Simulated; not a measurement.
# LaMnSi: results and run times by method

The system is a periodic cell of composition LaMnSi. A run at the r²SCAN level (24 atoms, 3×3×3 k mesh) took 46 s, on 8 threads of an Arm Neoverse V1. Every run below took under a minute.

Cell: 24 atoms, space group P4/nmm, edges of 8.022, 8.022 and 9.644 Å, angles of 114.6°, 114.6° and 90°, 20.91 Å³ per atom. Single point with forces, stress and populations, run with an electronic-structure code. Settings: plane waves to 420 eV with PAW; a 3×3×3 k mesh; spin-polarised. PBE took 10 s on 8 threads of an Intel Xeon 6975P-C (Granite Rapids). Result: no gap, pressure 0.1 GPa, largest force 0.045 eV/Å, net moment 15.26 μB.

Another cell: 24 atoms, space group P4/nmm, edges of 8.662, 8.662 and 9.392 Å, angles of 117.5°, 117.5° and 90°, 22.26 Å³ per atom. Single point with forces, stress, populations and fields on a grid, computed with an electronic-structure code. Settings: plane waves to 500 eV with PAW; a 3×3×3 k mesh; spin-polarised. r²SCAN took 46 s on 8 threads of an Arm Neoverse V1. Result: no gap, pressure 0.1 GPa, largest force 0.064 eV/Å, net moment 30.52 μB.

The r²SCAN run was launched with `dft run input.yaml --threads 8 --pin off --max-ram 14336MiB --backend cpu --events-out ev --progress --plain --runs-dir out`.

Times are wall-clock times, each measured once on a shared host, where other jobs can slow it. The times of the program are those of a development build of December 2026. Some runs may not have reached the lowest state. The results hold for the settings shown, and need not be converged.
